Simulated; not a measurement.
# How long does HSE06 take for Zn15H2O16?

The system is a supercell of composition Zn15H2O16 with a charge of +1 per cell. A run at the HSE06 level (33 atoms, 1×1×1 shifted k mesh) finished in 2.4 min, on 8 threads of an Arm Neoverse V2, building on an earlier run. Every run below took under five minutes.

Cell: 33 atoms, edges of 6.560, 6.560 and 10.588 Å, angles of 90°, 90° and 120°, 11.96 Å³ per atom. Single points with forces, computed with an electronic-structure code. Settings: a 1×1×1 shifted k mesh; spin-polarised; total moment held. Hardware for each run: 8 threads of an Arm Neoverse V2.

| Method | Basis | Gap (eV) | Largest force (eV/Å) | Net moment (μB) | Wall time | Notes |
| --- | --- | --- | --- | --- | --- | --- |
| PBE | PAW (an earlier set), 550 eV | 0.11 | 0.013 | 1.00 | 11 s |  |
| r²SCAN | PAW (an earlier set), 500 eV | 0.17 | 0.416 | 1.00 | 14 s |  |
| HSE06 | PAW (an earlier set), 420 eV | 0.78 | 0.784 | 1.00 | 2.4 min | started from an earlier run; also populations, field gradients and analysis of states |

No ratio to PBE is drawn for r²SCAN or HSE06, since the runs differ in settings. At one k point in this cell, the results of HSE06 may be off.

The HSE06 run was launched with `dft run input.yaml --threads 8 --pin off --max-ram 19783MiB --backend cpu --events-out ev --progress --plain --runs-dir out`.

Times are wall-clock times, each measured once on a shared host, where other jobs can slow it. The program was a development build of December 2026, and later builds may differ in speed. With spin, its times can include a search for a lower state. Gaps lie between the cell's highest filled and lowest empty level on the k mesh. The 1×1×1 mesh is coarse, and a denser one would cost more. Results belong to these settings; their convergence is not shown here.
